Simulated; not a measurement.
CH7MgNSi: results and run times by method

CH7MgNSi (SMILES C[SiH](N)[MgH]) has 11 atoms, and is taken here as neutral and with spin multiplicity 1. A run at the r²SCAN-D4/def2-SVP level (99 basis functions) finished in 2.0 s, on 2 threads of an Arm Neoverse V1.

Neighbour distances include: Mg–Si 2.46 Å, Si–N 1.76 Å, Si–C 1.93 Å, Si–H 1.49 Å. Single points, run with an electronic-structure code. Hardware for each run: 2 threads of an Arm Neoverse V1.

Method     Basis                    Energy (hartree)  Wall time  Notes
r²SCAN-D4  def2-SVP (99 functions)  −586.28682        2.0 s      no search from other starts
HF         STO-3G (35 functions)    −577.91883        0.14 s

No cost ratio is given, since the runs differ in settings.

The r²SCAN-D4/def2-SVP run was launched with:
    dft run input.yaml --threads 2 --pin off --max-ram 4350MiB --events-out events.jsonl --progress --plain --runs-dir runs

Each time is the wall time of a single run on a host shared with other jobs, which makes it rough. The times of the program are those of a development build of December 2026. Unless noted, its times include a search for a lower state from other starts. Results belong to these settings; their convergence is not shown here.
